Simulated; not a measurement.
# Timings for Ge127P: r²SCAN and HSE06

The system is a supercell of composition Ge127P with a charge of +1 per cell. A run at the HSE06 level (128 atoms, 1×1×1 shifted k mesh) finished in 4.0 min, on one NVIDIA GB200 GPU and 8 threads of an Arm Neoverse V2. Every run below took under five minutes.

Cell: 128 atoms, edges of 16.053 Å, angles of 60°, 22.85 Å³ per atom. Single points with forces, populations and analysis of states, run with an electronic-structure code. Settings: a 1×1×1 shifted k mesh; no spin polarisation; symmetry off. Hardware for each run: one NVIDIA GB200 GPU and 8 threads of an Arm Neoverse V2.
- r²SCAN (plane waves to 500 eV with PAW): 14 s; gap 0.51 eV, largest force 0.066 eV/Å
- HSE06 (plane waves to 420 eV with PAW): 4.0 min; largest force 0.041 eV/Å

No ratio is drawn from the two times, since the runs differ in settings. At one k point in this cell, the results of HSE06 may be off.

The HSE06 run was launched with `dft run in.yaml --threads 8 --pin off --max-ram 118750MiB --runs-dir r --events-out ev --progress --plain --backend cuda --devices 0, --max-vram 170GiB`.

Times are wall-clock times, each measured once on a shared host, where other jobs can slow it. Other jobs may have used the GPU too. The times of the program are those of a development build of December 2026. Gaps lie between the cell's highest filled and lowest empty level on the k mesh. The results hold for the settings shown, and need not be converged.
